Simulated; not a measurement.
# The cost of calculations on Ba2TiO4

The system is a crystal of composition Ba2TiO4. A relaxation of cell and atoms at the r²SCAN level (7 atoms, 8×8×4 k mesh) needed 6.3 min, on 2 threads of an Intel Xeon at 2.7 GHz.

Starting cell: 7 atoms, space group P4/mmm, edges of 3.982, 3.982 and 8.788 Å, angles of 90°, 19.91 Å³ per atom. Relaxations of cell and atoms, computed with an electronic-structure code. Settings: an 8×8×4 k mesh; no spin polarisation.

| Method | Basis | Relaxed volume (Å³/atom) | Gap (eV) | Wall time | Hardware |
| --- | --- | --- | --- | --- | --- |
| PBE | PAW, 420 eV | 22.94 | 1.99 | 9.4 min | 1 thread, Arm Neoverse V1 |
| PBEsol | PAW, 420 eV | 22.64 | 1.98 | 3.1 min | 2 threads, Intel Xeon 6975P-C (Granite Rapids) |
| r²SCAN | PAW, 500 eV | 23.20 | 2.39 | 6.3 min | 2 threads, Intel Xeon at 2.7 GHz |

No ratio to PBE is drawn for r²SCAN, since the runs differ in hardware and settings.

The r²SCAN run was launched with `dft run input.yaml --threads 2 --pin off --max-ram 5120MiB --backend cpu --events-out ev --progress --plain --runs-dir out`.

Each time is the wall time of a single run on a shared host, where other jobs can slow it. The times of the program are those of a development build of December 2026. Gaps are read on the k mesh, which can miss the band edges. Results belong to these settings; their convergence is not shown here.
